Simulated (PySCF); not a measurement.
# C11H16 at 2 levels of theory: results, times and hardware

C11H16 (SMILES CCCc1ccccc1CC) has 27 atoms, and is taken here as neutral and with spin multiplicity 1. An NMR calculation at the PBE0/pcSseg-1 level (267 basis functions) took 38 s in PySCF, on 2 threads of an Intel Xeon Platinum 8581C (Emerald Rapids).

Neighbour distances: C–C 1.39 to 1.53 Å, C–H 1.09 to 1.10 Å. NMR calculations, run with PySCF 2.14.0 (with in-house routines). Settings: pcSseg-1 (267 functions); density fitting. Each run used 2 threads of an Intel Xeon Platinum 8581C (Emerald Rapids).

| Method | Mean C shielding (ppm) | Mean H shielding (ppm) | HOMO–LUMO gap (eV) | Wall time | Notes |
| --- | --- | --- | --- | --- | --- |
| PBE0 | 96.9 | 28.26 | 6.72 | 38 s | also field gradients |
| ωB97X-D | 96.5 | 28.38 | 10.19 | 50 s |  |

No ratio is drawn from the two times, since the runs differ in settings.

Each time is the wall time of a single run on a host shared with other jobs, which makes it rough. The results hold for the settings shown, and need not be converged.
